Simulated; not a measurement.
# How long does ωB97X take for C2H6F2OSi?

C2H6F2OSi has 12 atoms, and is taken here with a charge of +1 and with spin multiplicity 2. A run at the ωB97X/aug-cc-pVTZ level (418 basis functions) took 1.9 min, on 4 threads of an Arm Neoverse V2. Every run below took under five minutes.

Neighbour distances include: Si–F 1.59 Å, Si–O 1.62 Å, Si–C 1.84 Å, C–C 1.53 Å. Single points, computed with an electronic-structure code. Hardware for each run: 4 threads of an Arm Neoverse V2.
- ωB97X (aug-cc-pVTZ, 418 functions; restricted open-shell): 1.9 min; energy −644.07589 hartree
- PBE-QIDH (cc-pVDZ, 118 functions; 10 frozen orbitals; unrestricted): 8.0 s; energy −643.28320 hartree

No ratio is drawn from the two times, since the runs differ in settings.

The ωB97X/aug-cc-pVTZ run was launched with `dft run in.yaml --threads 4 --pin off --events-out ev --progress --plain --max-ram 10444MiB`.

Times are wall-clock times, each measured once on a shared host, where other jobs can slow it. The times of the program are those of a development build of December 2026. Unless noted, its times include a search for a lower state from other starts. The results hold for the settings shown, and need not be converged.
